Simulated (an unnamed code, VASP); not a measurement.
# Tl3Sn at 2 levels of theory: results, times and hardware

The system is a crystal of composition Tl3Sn. A run at the HSE06 level (4 atoms, 2×2×2 k mesh) needed 5.0 min in VASP, with 1 MPI rank on an AMD EPYC 7R13 (Zen 3).

Cell: 4 atoms, space group Pm-3m, edges of 4.695 Å, angles of 90°, 25.87 Å³ per atom. Single point, run with VASP 6.6.1. Settings: plane waves to 400 eV with PAW (Sn_d, Tl_d); a 2×2×2 k mesh; no spin polarisation. HSE06 took 5.0 min with 1 MPI rank on an AMD EPYC 7R13 (Zen 3). Result: no gap, pressure 6.4 GPa.

The time of HSE06 includes a first step with PBE, which took 8.6 s. A busy host probably lengthened the run of HSE06.

The starting cell is the same as above. Relaxation of cell and atoms, run with the unnamed code. Further output: DOS, Bader charges, populations and fields on a grid. Settings: plane waves to 420 eV with PAW; a 7×7×7 k mesh; no spin polarisation; started from an earlier run; PBE. Result: relaxed volume 30.25 Å³/atom, no gap.

Each step of the HSE06 run was launched with `mpirun -np 1 vasp_std > vasp.out`.

Times are wall-clock times, each measured once on a host shared with other jobs, which makes it rough. The unnamed code was a development build of December 2026. The 2×2×2 mesh is coarse, and a denser one would cost more. The results hold for the settings shown, and need not be converged.
